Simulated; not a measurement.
# The cost of calculations on CrH2S2

CrH2S2 has 5 atoms, and is taken here with a charge of +1 and with spin multiplicity 4, which need not be its ground state. A run at the PBE0-D4/def2-TZVP level (131 basis functions) needed 4.8 s, on 4 threads of an Arm Neoverse V1, building on an earlier run. Every run below took under ten seconds.

Neighbour distances: Cr–S 2.25 Å, S–H 1.36 Å. Single points, computed with an electronic-structure code. Settings: def2-TZVP (131 functions); unrestricted; no search from other starts; started from an earlier run. Each run used 4 threads of an Arm Neoverse V1.

| Method | Energy (hartree) | Wall time |
| --- | --- | --- |
| PBE-D4 | −1841.26132 | 2.3 s |
| r²SCAN-D4 | −1841.75036 | 6.0 s |
| PBE0-D4 | −1841.33022 | 4.8 s |

No ratio to PBE-D4 is drawn for r²SCAN-D4 or PBE0-D4, because of a start from an earlier run. ⟨S²⟩ of the unrestricted determinant reaches 4.31, against 3.75 for a pure spin state.

The PBE0-D4 run was launched with `dft run in.yaml --threads 4 --pin off --events-out ev --progress --plain --max-ram 3916MiB`.

Each time is the wall time of a single run on a shared host, where other jobs can slow it. The program was a development build of December 2026, and later builds may differ in speed. The results hold for the settings shown, and need not be converged.
